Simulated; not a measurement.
How long does CCSD(T) take for H2TeO?

H2TeO has 4 atoms, and is taken here as neutral and with spin multiplicity 1. A run at the CCSD(T)/def2-TZVPP level (109 basis functions) took 4.5 s, on 2 threads of an Intel Xeon 6975P-C (Granite Rapids). Every run below took under ten seconds.

Neighbour distances: Te–O 1.96 Å, Te–H 1.67 Å, O–H 0.96 Å. Single points, run with an electronic-structure code. Settings: def2-TZVPP (109 functions); core potential. Each one ran with 2 threads of an Intel Xeon 6975P-C (Granite Rapids).

Method     Energy (hartree)  Correlation energy (hartree)  HOMO–LUMO gap (eV)  Wall time  Notes
PBE-D4     −344.38248        –                             –                   0.70 s
r²SCAN-D4  −344.53239        –                             –                   1.3 s
B3LYP-D4   −344.56210        –                             –                   0.70 s
PBE0-D4    −344.39564        –                             4.64                0.70 s
ωB97M-V    −344.41000        –                             –                   2.5 s
CCSD(T)    −343.75770        −0.71786                      –                   4.5 s      5 frozen orbitals

With matching settings and hardware, ωB97M-V took about 1.9 times as long as r²SCAN-D4, and CCSD(T) about 3.4 times. No ratio to r²SCAN-D4 is drawn for B3LYP-D4 or PBE0-D4, because of a very short run.

The CCSD(T) run was launched with:
    dft run in.yaml --threads 2 --pin off --events-out ev --progress --plain --max-ram 4352MiB

Each time is the wall time of a single run on a host shared with other jobs, which makes it rough. The times of the program are those of a development build of December 2026. Unless noted, its times include a search for a lower state from other starts. Results belong to these settings; their convergence is not shown here.
